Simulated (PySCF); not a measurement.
# What KT2 and B3LYP cost for C7H10BNO4

C7H10BNO4 (SMILES CC(=O)Oc1cccn1CB(O)O) has 23 atoms, and is taken here as neutral and with spin multiplicity 1. A run at the B3LYP/def2-SVP level (232 basis functions) took 26 s in PySCF, on 1 thread of an Intel Xeon at 2.6 GHz.

Neighbour distances include: C–O 1.21 to 1.39 Å, C–N 1.36 to 1.45 Å, B–O 1.34 to 1.35 Å, C–C 1.37 to 1.50 Å. Single point, run with PySCF 2.14.0 (with in-house routines). Settings: def2-SVP (232 functions); density fitting. B3LYP took 26 s on 1 thread of an Intel Xeon at 2.6 GHz. Result: energy −652.90465 hartree, HOMO–LUMO gap 5.24 eV, dipole 2.41 D.

The geometry is the same as above. NMR calculation, computed with PySCF 2.14.0 (with in-house routines). Settings: 6-31G* (202 functions); density fitting. KT2 took 80 s on 1 thread of an Intel Xeon at 2.6 GHz. Result: mean C shielding 108.4 ppm, mean H shielding 28.36 ppm, HOMO–LUMO gap 3.54 eV.

Times are wall-clock times, each measured once on a shared host, where other jobs can slow it. The results hold for the settings shown, and need not be converged.
